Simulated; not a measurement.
# Timings for Mg3Zn: PBE, r²SCAN and more

The system is a crystal of composition Mg3Zn. A run at the r²SCAN level (4 atoms, 10×8×8 k mesh) finished in 3.4 min, on 1 thread of an Arm Neoverse N1. Every run below took under ten minutes.

Cell: 4 atoms, space group Pmm2, edges of 3.171, 4.836 and 5.171 Å, angles of 90°, 19.82 Å³ per atom. Single points with forces and stress, computed with an electronic-structure code. Settings: no spin polarisation. Each run used 1 thread of an Arm Neoverse N1.
- PBE (plane waves to 420 eV with PAW; 12×8×8 mesh; also analysis of states): 6.7 min; no gap, pressure 1.4 GPa, largest force 0.023 eV/Å
- PBEsol (plane waves to 420 eV with PAW; 10×8×8 mesh; also Bader charges and fields on a grid): 1.9 min; no gap, pressure 0.0 GPa, largest force 0.006 eV/Å
- r²SCAN (plane waves to 500 eV with PAW; 10×8×8 mesh; also Bader charges and fields on a grid): 3.4 min; no gap, pressure 0.2 GPa, largest force 0.005 eV/Å

No ratio to PBE is drawn for r²SCAN, since the runs differ in settings.

The r²SCAN run was launched with `dft run input.yaml --threads 1 --pin off --max-ram 2560MiB --backend cpu --events-out ev --progress --plain --runs-dir out`.

Each time is the wall time of a single run on a host shared with other jobs, which makes it rough. The times of the program are those of a development build of December 2026. The results hold for the settings shown, and need not be converged.
